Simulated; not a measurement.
# C10H5O4Rh at 3 levels of theory: results, times and hardware

C10H5O4Rh has 20 atoms, and is taken here with a charge of −1 and with spin multiplicity 2. A run at the PBE0-D4/def2-TZVP level (504 basis functions) took 4.3 min, on 4 threads of an Intel Xeon 6975P-C (Granite Rapids). Every run below took under five minutes.

Neighbour distances: Rh–C 1.94 to 2.13 Å, C–O 1.14 to 1.15 Å, C–C 1.40 to 1.41 Å, C–H 1.09 Å. Single points, computed with an electronic-structure code. Settings: def2-TZVP (504 functions); unrestricted; no search from other starts; core potential. Each run used 4 threads of an Intel Xeon 6975P-C (Granite Rapids).

| Method | Energy (hartree) | Wall time | Notes |
| --- | --- | --- | --- |
| PBE-D4 | −795.17939 | 55 s | started from an earlier run |
| r²SCAN-D4 | −795.59201 | 95 s | started from an earlier run |
| PBE0-D4 | −795.09530 | 4.3 min |  |

No ratio to PBE-D4 is drawn for r²SCAN-D4 or PBE0-D4, because of different settings or a start from an earlier run. The highest filled level lies above zero in at least one run, where the extra charge is then held only by the finite basis.

The PBE0-D4 run was launched with `dft run in.yaml --threads 4 --pin off --events-out ev --progress --plain --max-ram 9574MiB`.

Times are wall-clock times, each measured once on a shared host, where other jobs can slow it. The program was a development build of December 2026, and later builds may differ in speed. The results hold for the settings shown, and need not be converged.
